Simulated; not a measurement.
# Al2BNF: results and run times by method

Al2BNF (SMILES [F][Al]1[B]2[N][Al]21) has 5 atoms, and is taken here as neutral and with spin multiplicity 2. A run at the CCSD(T)/def2-SVP level (78 basis functions) needed 24 s, on 1 thread of an Arm Neoverse N1. Every run below took under a minute.

Neighbour distances include: Al–Al 2.68 Å, Al–F 1.66 Å, Al–N 1.84 Å, Al–B 2.08 to 2.38 Å. Single points, computed with an electronic-structure code. Settings: unrestricted. Each run used 1 thread of an Arm Neoverse N1.

| Method | Basis | Energy (hartree) | Correlation energy (hartree) | Wall time | Notes |
| --- | --- | --- | --- | --- | --- |
| MP2 | def2-TZVPP (177 functions) | −663.19140 | −0.65051 | 35 s | 13 frozen orbitals |
| CCSD(T) | def2-SVP (78 functions) | −662.70779 | −0.56011 | 24 s | 13 frozen orbitals |

No cost ratio is given, since the runs differ in settings.

The CCSD(T)/def2-SVP run was launched with `dft run input.yaml --threads 1 --pin off --max-ram 2610MiB --events-out events.jsonl --progress --plain --runs-dir runs`.

Times are wall-clock times, each measured once on a host shared with other jobs, which makes it rough. The program was a development build of December 2026, and later builds may differ in speed. Unless noted, its times include a search for a lower state from other starts. The results hold for the settings shown, and need not be converged.
